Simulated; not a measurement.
# Timings for TiSi9H12Cl4: PBE, CCSD(T) and more

TiSi9H12Cl4 has 26 atoms, and is taken here as neutral and with spin multiplicity 1. A run at the CCSD(T)/def2-SVP level (255 basis functions) took 16 s, on one NVIDIA H100 GPU and 11 threads of an AMD EPYC 7R13 (Zen 3).

Neighbour distances include: Ti–Cl 2.16 to 2.17 Å, Ti–Si 2.49 Å, Si–Cl 2.09 Å, Si–Si 2.35 to 2.37 Å. Single points, run with an electronic-structure code. Hardware for each run: one NVIDIA H100 GPU and 11 threads of an AMD EPYC 7R13 (Zen 3).

| Method | Basis | Energy (hartree) | Dipole (D) | Wall time | Notes |
| --- | --- | --- | --- | --- | --- |
| LDA | def2-TZVPP | −5285.00260 | 1.70 | 8.2 s | also forces |
| PBE-D4 | def2-TZVPP | −5301.16913 | 1.47 | 6.1 s | also forces |
| B97M-V | def2-TZVPP | −5302.08994 | 1.43 | 11 s | also forces |
| r²SCAN-D4 | def2-TZVPP | −5303.06465 | 1.66 | 8.1 s | also forces |
| B3LYP-D4 | def2-TZVPP | −5303.73720 | 1.81 | 11 s | also forces |
| PBE0-D4 | def2-TZVPP | −5301.57075 | 1.80 | 12 s | also forces |
| ωB97M-V | def2-TZVPP | −5303.04246 | 1.86 | 12 s | also forces |
| PBE-QIDH | def2-TZVPP | −5300.29600 | – | 9.6 s |  |
| MP2 | def2-TZVPP | −5296.49724 | – | 9.1 s |  |
| CCSD(T) | def2-SVP (255 functions) | −5294.51117 | – | 16 s |  |

No ratio to PBE-D4/def2-TZVPP is drawn for the higher levels, because of different settings or a GPU on a shared host.

Each time is the wall time of a single run on a shared host, where other jobs can slow it. Other jobs may have used the GPU too. The program was a development build of December 2026, and later builds may differ in speed. Unless noted, its times include a search for a lower state from other starts. The results hold for the settings shown, and need not be converged.
